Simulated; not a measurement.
# What PBE and CCSD(T) cost for AlBSiH6

AlBSiH6 has 9 atoms, and is taken here as neutral and with spin multiplicity 1. A run at the CCSD(T)/def2-TZVPP level (199 basis functions) took 35 s, on 2 threads of an Arm Neoverse V1. Every run below took under a minute.

Neighbour distances include: Al–Si 2.74 Å, B–Si 1.86 Å, Al–B 2.17 Å, Si–H 1.48 Å. Single points, computed with an electronic-structure code. Settings: def2-TZVPP (199 functions). Each run used 2 threads of an Arm Neoverse V1.

| Method | Energy (hartree) | Correlation energy (hartree) | HOMO–LUMO gap (eV) | Wall time | Notes |
| --- | --- | --- | --- | --- | --- |
| PBE-D4 | −560.01017 | – | – | 2.2 s |  |
| r²SCAN-D4 | −560.27243 | – | – | 5.5 s |  |
| B3LYP-D4 | −560.41145 | – | – | 2.9 s |  |
| PBE0-D4 | −560.07190 | – | 4.82 | 3.1 s |  |
| ωB97M-V | −560.27123 | – | – | 12 s |  |
| CCSD(T) | −559.38395 | −0.40041 | – | 35 s | 11 frozen orbitals |

With matching settings and hardware, r²SCAN-D4 took about 2.5 times as long as PBE-D4, ωB97M-V about 5.2 times and CCSD(T) about 16 times.

The CCSD(T) run was launched with `dft run in.yaml --threads 2 --pin off --events-out ev --progress --plain --max-ram 4352MiB`.

Each time is the wall time of a single run on a host shared with other jobs, which makes it rough. The times of the program are those of a development build of December 2026. Unless noted, its times include a search for a lower state from other starts. The results hold for the settings shown, and need not be converged.
